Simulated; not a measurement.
# Mo24Te47F at 3 levels of theory: results, times and hardware

The system is a supercell of composition Mo24Te47F with a charge of +1 per cell. A run at the HSE06 level (72 atoms, 1×1×1 shifted k mesh) needed 45 s, on one NVIDIA H100 GPU and 4 threads of an AMD EPYC 7R13 (Zen 3), building on an earlier run.

Cell: 72 atoms, edges of 12.031, 12.031 and 13.773 Å, angles of 90°, 90° and 120°, 23.98 Å³ per atom. Single points with forces, computed with an electronic-structure code. Settings: no spin polarisation. Hardware for each run: one NVIDIA H100 GPU and 4 threads of an AMD EPYC 7R13 (Zen 3).

| Method | Basis | k mesh | Gap (eV) | Largest force (eV/Å) | Wall time | Notes |
| --- | --- | --- | --- | --- | --- | --- |
| PBE | PAW (an earlier set), 420 eV | 2×2×2 shifted | 0.78 | 0.058 | 17 s | started from an earlier run; also populations and analysis of states |
| r²SCAN | PAW (an earlier set), 500 eV | 2×2×2 shifted | 0.90 | 0.287 | 13 s |  |
| HSE06 | PAW (an earlier set), 420 eV | 1×1×1 shifted | 1.49 | 0.549 | 45 s | started from an earlier run; also populations and analysis of states |

No ratio to PBE is drawn for r²SCAN or HSE06, since the runs differ in settings.

Times are wall-clock times, each measured once on a host shared with other jobs, which makes it rough. Other jobs may have used the GPU too. The program was a development build of December 2026, and later builds may differ in speed. Gaps lie between the cell's highest filled and lowest empty level on the k mesh. The results hold for the settings shown, and need not be converged.
